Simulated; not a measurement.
# Zr2TiO6 at 2 levels of theory: results, times and hardware

The system is a crystal of composition Zr2TiO6. A relaxation of cell and atoms at the r²SCAN level (9 atoms, 8×8×8 k mesh) finished in 2.5 min, on 2 threads of an Intel Xeon Platinum 8375C (Ice Lake).

Starting cell: 9 atoms, space group Immm, edges of 3.529, 4.991 and 6.112 Å, angles of 114.1°, 106.8° and 90°, 10.36 Å³ per atom. Relaxation of cell and atoms, computed with an electronic-structure code. Further output: fields on a grid. Settings: plane waves to 500 eV with PAW; an 8×8×8 k mesh; no spin polarisation. r²SCAN took 2.5 min on 2 threads of an Intel Xeon Platinum 8375C (Ice Lake). Result: relaxed volume 10.40 Å³/atom, gap 2.15 eV.

Starting cell: 9 atoms, space group Immm, edges of 3.550, 5.021 and 6.149 Å, angles of 114.1°, 106.8° and 90°, 10.55 Å³ per atom. Relaxation of cell and atoms, computed with an electronic-structure code. Settings: plane waves to 420 eV with PAW; an 8×8×8 k mesh; no spin polarisation. PBE took 1.9 min on 2 threads of an Arm Neoverse V1. Result: relaxed volume 10.59 Å³/atom, gap 1.75 eV.

The r²SCAN run was launched with `dft run input.yaml --threads 2 --pin off --max-ram 5120MiB --backend cpu --events-out ev --progress --plain --runs-dir out`.

Each time is the wall time of a single run on a host shared with other jobs, which makes it rough. The times of the program are those of a development build of December 2026. Gaps are read on the k mesh, which can miss the band edges. Results belong to these settings; their convergence is not shown here.
